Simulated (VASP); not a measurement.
# Timings for SrPd2B3: PBE and r²SCAN

The system is a crystal of composition SrPd2B3. A run at the r²SCAN level (6 atoms, 8×6×6 k mesh) took 13 min in VASP, with 1 MPI rank on an AMD EPYC (Zen 5).

Cell: 6 atoms, space group P2/m, edges of 4.178, 5.439 and 4.991 Å, angles of 90°, 101.9° and 90°, 18.49 Å³ per atom. Single points with forces and stress, computed with VASP 6.6.1. Settings: an 8×6×6 k mesh; no spin polarisation. Hardware for each run: 1 MPI rank on an AMD EPYC (Zen 5).

| Method | Basis | Gap (eV) | Pressure (GPa) | Largest force (eV/Å) | Wall time |
| --- | --- | --- | --- | --- | --- |
| PBE | PAW (B, Pd, Sr_sv), 500 eV | none | 0.0 | 0.016 | 3.4 min |
| r²SCAN | PAW (B, Pd, Sr_sv), 550 eV | none | −1.2 | 0.016 | 13 min |

No cost ratio is given, since the runs differ in settings. The time of r²SCAN includes a first step with PBE, which took 3.3 min.

Each step of the r²SCAN run was launched with `mpirun -np 1 vasp_std > vasp.out`.

Times are wall-clock times, each measured once on a shared host, where other jobs can slow it. Results belong to these settings; their convergence is not shown here.
